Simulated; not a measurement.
# The cost of calculations on Si3H5F2

Si3H5F2 has 10 atoms, and is taken here with a charge of +1 and with spin multiplicity 1. A run at the r²SCAN-D4/def2-SVP level (107 basis functions) needed 2.0 s, on 2 threads of an Intel Xeon Platinum 8259CL (Cascade Lake). Every run below took under ten seconds.

Neighbour distances: Si–Si 2.34 Å, Si–F 1.60 to 1.99 Å, Si–H 1.46 to 1.47 Å. Single points, run with an electronic-structure code. Each run used 2 threads of an Intel Xeon Platinum 8259CL (Cascade Lake).
- r²SCAN-D4 (def2-SVP, 107 functions; no search from other starts): 2.0 s; energy −1070.30301 hartree, HOMO–LUMO gap 2.86 eV
- HF (STO-3G, 42 functions): 0.34 s; energy −1055.62805 hartree

No ratio is drawn from the two times, since the runs differ in settings.

The r²SCAN-D4/def2-SVP run was launched with `dft run input.yaml --threads 2 --pin off --max-ram 4350MiB --events-out events.jsonl --progress --plain --runs-dir runs`.

Times are wall-clock times, each measured once on a shared host, where other jobs can slow it. The program was a development build of December 2026, and later builds may differ in speed. Unless noted, its times include a search for a lower state from other starts. The results hold for the settings shown, and need not be converged.
